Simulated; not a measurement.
# What B97M-V and PBE0 cost for GeHBr3

GeHBr3 has 5 atoms, and is taken here with a charge of −1 and with spin multiplicity 2. A run at the PBE0/def2-TZVPD level (234 basis functions) needed 19 s, on 2 threads of an Arm Neoverse V1. Every run below took under five minutes.

Neighbour distances: Ge–Br 2.29 Å, Ge–H 1.53 Å. Single point, run with an electronic-structure code. Settings: def2-TZVPD (234 functions); unrestricted; no search from other starts. PBE0 took 19 s on 2 threads of an Arm Neoverse V1. Result: energy −9799.07623 hartree.

Another geometry was used too. Neighbour distances: Ge–Br 2.10 Å, Ge–H 1.41 Å. The geometry need not be a minimum. Single point, run with an electronic-structure code. Settings: def2-mTZVP (147 functions); unrestricted. B97M-V took 61 s on 4 threads of an Arm Neoverse V2. Result: energy −9798.31373 hartree.

The PBE0/def2-TZVPD run was launched with `dft run input.yaml --threads 2 --pin off --max-ram 6090MiB --events-out events.jsonl --progress --plain --runs-dir runs`.

Each time is the wall time of a single run on a host shared with other jobs, which makes it rough. The program was a development build of December 2026, and later builds may differ in speed. Unless noted, its times include a search for a lower state from other starts. The results hold for the settings shown, and need not be converged.
